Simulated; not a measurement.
# The cost of calculations on Al32N33

The system is a supercell of composition Al32N33 with a charge of +1 per cell. A run at the HSE06 level (65 atoms, 1×1×1 shifted k mesh) took 2.1 min, on 7 threads of an Arm Neoverse V2.

Starting cell: 65 atoms, edges of 8.755 Å, angles of 90°, 10.33 Å³ per atom. Relaxation of the atoms, run with an electronic-structure code. Further output: populations. Settings: plane waves to 420 eV with PAW; a 1×1×1 shifted k mesh; no spin polarisation; symmetry off. PBEsol took 50 s on 7 threads of an Arm Neoverse V2. Result: gap 0.41 eV.

Cell: 65 atoms, edges of 8.755 Å, angles of 90°, 10.33 Å³ per atom. Its atoms' positions may differ from those above. Single point with forces, populations and analysis of states, run with an electronic-structure code. Settings: plane waves to 420 eV with PAW; a 1×1×1 shifted k mesh; no spin polarisation; symmetry off. HSE06 took 2.1 min on 7 threads of an Arm Neoverse V2. Result: gap 1.85 eV, largest force 1.304 eV/Å.

The forces show that the atoms are well away from equilibrium.

The HSE06 run was launched with `dft run in.yaml --threads 7 --pin off --max-ram 13300MiB --runs-dir r --events-out ev --progress --plain`.

Times are wall-clock times, each measured once on a shared host, where other jobs can slow it. The times of the program are those of a development build of December 2026. Gaps lie between the cell's highest filled and lowest empty level on the k mesh. The 1×1×1 mesh is coarse, and a denser one would cost more. The results hold for the settings shown, and need not be converged.
